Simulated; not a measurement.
# What r²SCAN and CCSD(T) cost for SnSiNCl

SnSiNCl has 4 atoms, and is taken here as neutral and with spin multiplicity 1. A run at the CCSD(T)/def2-TZVPP level (165 basis functions) took 39 s, on 1 thread of an Intel Xeon 6975P-C (Granite Rapids). Every run below took under a minute.

Neighbour distances: Sn–Cl 2.43 Å, Sn–N 2.06 Å, Si–N 1.59 Å. Single points, computed with an electronic-structure code. Settings: core potential. Each run used 1 thread of an Intel Xeon 6975P-C (Granite Rapids).
- PBE0 (def2-TZVPD, 182 functions; also forces): 6.9 s; energy −1018.52051 hartree, HOMO–LUMO gap 4.50 eV, dipole 3.36 D
- CCSD(T) (def2-TZVPP, 165 functions; 15 frozen orbitals): 39 s; energy −1017.17160 hartree, correlation energy −0.83235 hartree

No ratio is drawn from the two times, since the runs differ in settings.

Another geometry was used too. Neighbour distances: Sn–Cl 2.42 Å, Sn–N 2.02 Å, Si–N 1.61 Å. Single point, computed with an electronic-structure code. Settings: def2-SVP (76 functions); no search from other starts; core potential. r²SCAN-D4 took 1.4 s on 1 thread of an Intel Xeon 6975P-C (Granite Rapids). Result: energy −1018.51211 hartree, HOMO–LUMO gap 2.98 eV.

The CCSD(T)/def2-TZVPP run was launched with `dft run input.yaml --threads 1 --pin off --max-ram 2610MiB --events-out events.jsonl --progress --plain --runs-dir runs`.

Times are wall-clock times, each measured once on a shared host, where other jobs can slow it. The times of the program are those of a development build of December 2026. Unless noted, its times include a search for a lower state from other starts. The results hold for the settings shown, and need not be converged.
